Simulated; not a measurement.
# CH6IO: results and run times by method

CH6IO (SMILES CI.[OH3+]) has 9 atoms, and is taken here with a charge of +1 and with spin multiplicity 1. A run at the CCSD(T)/def2-TZVPPD level (238 basis functions) needed 1.7 min, on 4 threads of an Intel Xeon Platinum 8259CL (Cascade Lake). Every run below took under five minutes.

Neighbour distances: C–I 2.14 Å, O–H 0.97 to 1.09 Å, C–H 1.08 to 1.09 Å. No bond of normal length joins H3O and CH3I, which come within 2.18 Å. Single points, computed with an electronic-structure code. Settings: def2-TZVPPD (238 functions); core potential. Hardware for each run: 4 threads of an Intel Xeon Platinum 8259CL (Cascade Lake).

| Method | Energy (hartree) | Correlation energy (hartree) | HOMO–LUMO gap (eV) | Wall time | Notes |
| --- | --- | --- | --- | --- | --- |
| PBE-D4 | −414.26542 | – | – | 2.6 s |  |
| r²SCAN-D4 | −414.46476 | – | – | 3.9 s |  |
| B3LYP-D4 | −414.52177 | – | – | 2.9 s |  |
| PBE0-D4 | −414.29743 | – | 6.53 | 2.8 s |  |
| ωB97M-V | −414.33003 | – | – | 9.0 s |  |
| CCSD(T) | −413.63014 | −0.97223 | – | 1.7 min | 6 frozen orbitals |

With matching settings and hardware, r²SCAN-D4 took about 1.5 times as long as PBE-D4, ωB97M-V about 3.5 times and CCSD(T) about 40 times.

The CCSD(T) run was launched with `dft run in.yaml --threads 4 --pin off --events-out ev --progress --plain --max-ram 9574MiB`.

Each time is the wall time of a single run on a shared host, where other jobs can slow it. The times of the program are those of a development build of December 2026. Unless noted, its times include a search for a lower state from other starts. Results belong to these settings; their convergence is not shown here.
